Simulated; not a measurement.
# AlGe2HCl: results and run times by method

AlGe2HCl has 5 atoms, and is taken here with a charge of +1 and with spin multiplicity 1. A run at the CCSD(T)/def2-SVP level (105 basis functions) finished in 36 s, on 1 thread of an Intel Xeon at 2.5 GHz (Skylake/Cascade Lake). Every run below took under a minute.

Neighbour distances: Ge–Ge 2.42 Å, Al–Ge 2.43 to 2.97 Å, Al–Cl 2.04 Å, Ge–H 1.75 to 1.85 Å. Single points, run with an electronic-structure code. Hardware for each run: 1 thread of an Intel Xeon at 2.5 GHz (Skylake/Cascade Lake).
- PBE0 (def2-TZVPD, 206 functions; also forces): 34 s; energy −4856.26014 hartree, HOMO–LUMO gap 2.82 eV
- MP2 (def2-TZVPP, 194 functions; 28 frozen orbitals): 28 s; energy −4853.26088 hartree, correlation energy −0.71159 hartree
- CCSD(T) (def2-SVP, 105 functions; 28 frozen orbitals): 36 s; energy −4852.42274 hartree, correlation energy −0.64819 hartree

No ratio to PBE0/def2-TZVPD is drawn for MP2/def2-TZVPP or CCSD(T)/def2-SVP, since the runs differ in settings.

The CCSD(T)/def2-SVP run was launched with `dft run input.yaml --threads 1 --pin off --max-ram 2610MiB --events-out events.jsonl --progress --plain --runs-dir runs`.

Each time is the wall time of a single run on a host shared with other jobs, which makes it rough. The times of the program are those of a development build of December 2026. Unless noted, its times include a search for a lower state from other starts. The results hold for the settings shown, and need not be converged.
